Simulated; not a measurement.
# C5H6S at 3 levels of theory: results, times and hardware

C5H6S (SMILES C#CC1CC1S) has 12 atoms, and is taken here as neutral and with spin multiplicity 1. A run at the CCSD(T)/def2-SVP level (118 basis functions) needed 19 s, on 2 threads of an Intel Xeon at 2.7 GHz. Every run below took under a minute.

Neighbour distances: C–S 1.80 Å, C–C 1.21 to 1.53 Å, S–H 1.35 Å, C–H 1.07 to 1.10 Å. Single points, run with an electronic-structure code. Hardware for each run: 2 threads of an Intel Xeon at 2.7 GHz.

| Method | Basis | Energy (hartree) | Correlation energy (hartree) | Wall time | Notes |
| --- | --- | --- | --- | --- | --- |
| MP2 | def2-TZVPP (281 functions) | −591.31828 | −0.97555 | 14 s | 10 frozen orbitals |
| CCSD(T) | def2-SVP (118 functions) | −590.87014 | −0.87737 | 19 s | 10 frozen orbitals |

No ratio is drawn from the two times, since the runs differ in settings.

Another geometry was used too. Neighbour distances: C–S 1.80 Å, C–C 1.20 to 1.51 Å, S–H 1.33 Å, C–H 1.05 to 1.08 Å. Single point, computed with an electronic-structure code. Settings: def2-SVP (118 functions); no search from other starts. r²SCAN-D4 took 2.3 s on 2 threads of an Intel Xeon at 2.7 GHz. Result: energy −591.81343 hartree, HOMO–LUMO gap 5.63 eV.

The CCSD(T)/def2-SVP run was launched with `dft run input.yaml --threads 2 --pin off --max-ram 5220MiB --events-out events.jsonl --progress --plain --runs-dir runs`.

Times are wall-clock times, each measured once on a shared host, where other jobs can slow it. The program was a development build of December 2026, and later builds may differ in speed. Unless noted, its times include a search for a lower state from other starts. Results belong to these settings; their convergence is not shown here.
